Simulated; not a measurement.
# The cost of calculations on AlGeSiH6F

AlGeSiH6F (SMILES F[SiH2][AlH][GeH3]) has 10 atoms, and is taken here as neutral and with spin multiplicity 1. A run at the CCSD(T)/def2-TZVPP level (247 basis functions) finished in 2.8 min, on 4 threads of an Arm Neoverse V1.

Neighbour distances include: Al–Ge 2.48 Å, Al–Si 2.47 Å, Si–F 1.61 Å, Ge–H 1.54 Å. Single points, run with an electronic-structure code. Each one ran with 4 threads of an Arm Neoverse V1.

| Method | Basis | Energy (hartree) | Correlation energy (hartree) | HOMO–LUMO gap (eV) | Dipole (D) | Wall time | Notes |
| --- | --- | --- | --- | --- | --- | --- | --- |
| PBE-D4 | def2-TZVPP (247 functions) | −2711.77289 | – | 3.07 | 0.94 | 2.6 s | also forces |
| r²SCAN-D4 | def2-TZVPP (247 functions) | −2712.37175 | – | 3.50 | 0.93 | 5.0 s | also forces |
| B3LYP-D4 | def2-TZVPP (247 functions) | −2712.58778 | – | 4.48 | 0.96 | 5.5 s | also forces |
| PBE0-D4 | def2-TZVPP (247 functions) | −2711.88425 | – | 4.84 | – | 3.6 s |  |
| ωB97X-V | def2-TZVPP (247 functions) | −2712.16769 | – | 8.92 | – | 9.0 s |  |
| B2PLYP | def2-TZVPP (247 functions) | −2711.81136 | – | – | – | 6.0 s | 20 frozen orbitals |
| MP2 | def2-QZVPP (466 functions) | −2710.33851 | −1.01551 | – | – | 23 s | 20 frozen orbitals |
| CCSD(T) | def2-TZVPP (247 functions) | −2710.04233 | −0.78264 | – | – | 2.8 min | 20 frozen orbitals |

On like hardware and at like settings, r²SCAN-D4/def2-TZVPP took about 1.9 times as long as PBE-D4/def2-TZVPP, and B3LYP-D4/def2-TZVPP about 2.1 times. No ratio to PBE-D4/def2-TZVPP is drawn for the other higher levels, since the runs differ in settings.

The CCSD(T)/def2-TZVPP run was launched with `dft run in.yaml --threads 4 --pin off --events-out ev --progress --plain --max-ram 10444MiB`.

Each time is the wall time of a single run on a host shared with other jobs, which makes it rough. The program was a development build of December 2026, and later builds may differ in speed. Unless noted, its times include a search for a lower state from other starts. Results belong to these settings; their convergence is not shown here.
